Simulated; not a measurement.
# What PBE and CCSD(T) cost for C5H10O2

C5H10O2 has 17 atoms, and is taken here with a charge of +1 and with spin multiplicity 2. A run at the CCSD(T)/def2-TZVPP level (357 basis functions) finished in 2.0 min, on one NVIDIA H100 GPU and 2 threads of an AMD EPYC 7R13 (Zen 3). Every run below took under five minutes.

Neighbour distances: C–O 1.20 to 1.35 Å, C–C 1.50 to 1.52 Å, O–H 0.97 Å, C–H 1.09 to 1.10 Å. Single points, computed with an electronic-structure code. Settings: unrestricted. Each run used one NVIDIA H100 GPU and 2 threads of an AMD EPYC 7R13 (Zen 3).

| Method | Basis | Energy (hartree) | Correlation energy (hartree) | Wall time | Notes |
| --- | --- | --- | --- | --- | --- |
| PBE-D4 | def2-TZVPP (357 functions) | −346.39544 | – | 16 s |  |
| r²SCAN-D4 | def2-TZVPP (357 functions) | −346.61525 | – | 13 s |  |
| B3LYP-D4 | def2-TZVPP (357 functions) | −346.81906 | – | 13 s |  |
| PBE0-D4 | def2-TZVPP (357 functions) | −346.40330 | – | 16 s |  |
| ωB97M-V | def2-TZVPP (357 functions) | −346.63760 | – | 9.5 s |  |
| B2PLYP | def2-TZVPP (357 functions) | −346.50021 | – | 8.0 s | 7 frozen orbitals |
| MP2 | def2-QZVPP (699 functions) | −346.07753 | −1.33990 | 31 s | 7 frozen orbitals |
| CCSD(T) | def2-TZVPP (357 functions) | −346.09268 | −1.37097 | 2.0 min | 7 frozen orbitals |

No ratio to PBE-D4/def2-TZVPP is drawn for the higher levels, because of different settings or searches for a lower state.

The CCSD(T)/def2-TZVPP run was launched with `dft run in.yaml --threads 2 --pin off --events-out ev --progress --plain --max-ram 32768MiB --backend cuda --devices 0, --max-vram 18GiB`.

Each time is the wall time of a single run on a host shared with other jobs, which makes it rough. Other jobs may have used the GPU too. The times of the program are those of a development build of December 2026. Unless noted, its times include a search for a lower state from other starts. Results belong to these settings; their convergence is not shown here.
